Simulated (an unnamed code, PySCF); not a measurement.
# C5H12NP at 3 levels of theory: results, times and hardware

C5H12NP (SMILES CC1CP1N(C)C) has 19 atoms, and is taken here as neutral and with spin multiplicity 1. An NMR calculation at the PBE0/pcSseg-1 level (186 basis functions) needed 35 s in PySCF, on 1 thread of an Arm Neoverse V2.

Neighbour distances include: P–N 1.75 Å, C–P 1.85 to 1.86 Å, C–N 1.45 Å, C–C 1.50 to 1.51 Å. NMR calculations, computed with PySCF 2.14.0 (with in-house routines). Settings: density fitting. Each one ran with 1 thread of an Arm Neoverse V2.

| Method | Basis | Mean C shielding (ppm) | Mean H shielding (ppm) | HOMO–LUMO gap (eV) | Wall time | Notes |
| --- | --- | --- | --- | --- | --- | --- |
| B97-D | 6-31++G** (202 functions) | 161.3 | 30.12 | 4.20 | 44 s |  |
| PBE0 | pcSseg-1 (186 functions) | 154.3 | 30.00 | 6.58 | 35 s | also field gradients and fields on a grid |

No cost ratio is given, since the runs differ in settings.

Another geometry was used too. Neighbour distances include: P–N 1.74 Å, C–P 1.85 to 1.86 Å, C–N 1.45 Å, C–C 1.50 to 1.51 Å. Single point, run with the unnamed code. Settings: def2-SVP (162 functions); no search from other starts; r²SCAN-D4 on 4 threads of an Arm Neoverse V1. Result: energy −593.35583 hartree.

The r²SCAN-D4/def2-SVP run was launched with `dft run input.yaml --threads 4 --pin off --max-ram 7830MiB --events-out events.jsonl --progress --plain --runs-dir runs`.

Each time is the wall time of a single run on a shared host, where other jobs can slow it. The results hold for the settings shown, and need not be converged.
